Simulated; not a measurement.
The cost of calculations on CH2AgB

CH2AgB has 5 atoms, and is taken here as neutral and with spin multiplicity 1. A run at the r²SCAN-D4/def2-SVP level (69 basis functions) took 0.92 s, on 1 thread of an Intel Xeon 6975P-C (Granite Rapids). Every run below took under ten seconds.

Neighbour distances include: Ag–C 2.06 Å, Ag–B 2.06 Å, B–C 1.39 Å, Ag–H 1.55 Å. Single points, computed with an electronic-structure code. Each one ran with 1 thread of an Intel Xeon 6975P-C (Granite Rapids).

Method     Basis                    Energy (hartree)  Wall time  Notes
r²SCAN-D4  def2-SVP (69 functions)  −210.84591        0.92 s     no search from other starts; core potential
HF         STO-3G (39 functions)    −5209.29071       0.44 s

No cost ratio is given, since the runs differ in settings.

The r²SCAN-D4/def2-SVP run was launched with:
    dft run input.yaml --threads 1 --pin off --max-ram 2610MiB --events-out events.jsonl --progress --plain --runs-dir runs

Each time is the wall time of a single run on a host shared with other jobs, which makes it rough. The program was a development build of December 2026, and later builds may differ in speed. Unless noted, its times include a search for a lower state from other starts. The results hold for the settings shown, and need not be converged.
